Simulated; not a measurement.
# The cost of calculations on Co3Si

The system is a crystal of composition Co3Si. A relaxation of cell and atoms at the r²SCAN level (8 atoms, 6×6×6 k mesh) took 24 s, on 4 threads of an Arm Neoverse V1. Every run below took under a minute.

Starting cell: 8 atoms, space group Pm-3n, edges of 4.225 Å, angles of 90°, 9.43 Å³ per atom. Relaxations of cell and atoms, run with an electronic-structure code. Settings: a 6×6×6 k mesh; no spin polarisation. Each run used 4 threads of an Arm Neoverse V1.

| Method | Basis | Relaxed volume (Å³/atom) | Gap (eV) | Wall time |
| --- | --- | --- | --- | --- |
| PBE | PAW, 420 eV | 10.75 | none | 15 s |
| PBEsol | PAW, 420 eV | 10.37 | none | 15 s |
| r²SCAN | PAW, 500 eV | 10.39 | none | 24 s |

No ratio to PBE is drawn for r²SCAN, since the runs differ in settings.

The r²SCAN run was launched with `dft run input.yaml --threads 4 --pin off --max-ram 6144MiB --backend cpu --events-out ev --progress --plain --runs-dir out`.

Each time is the wall time of a single run on a shared host, where other jobs can slow it. The program was a development build of December 2026, and later builds may differ in speed. Results belong to these settings; their convergence is not shown here.
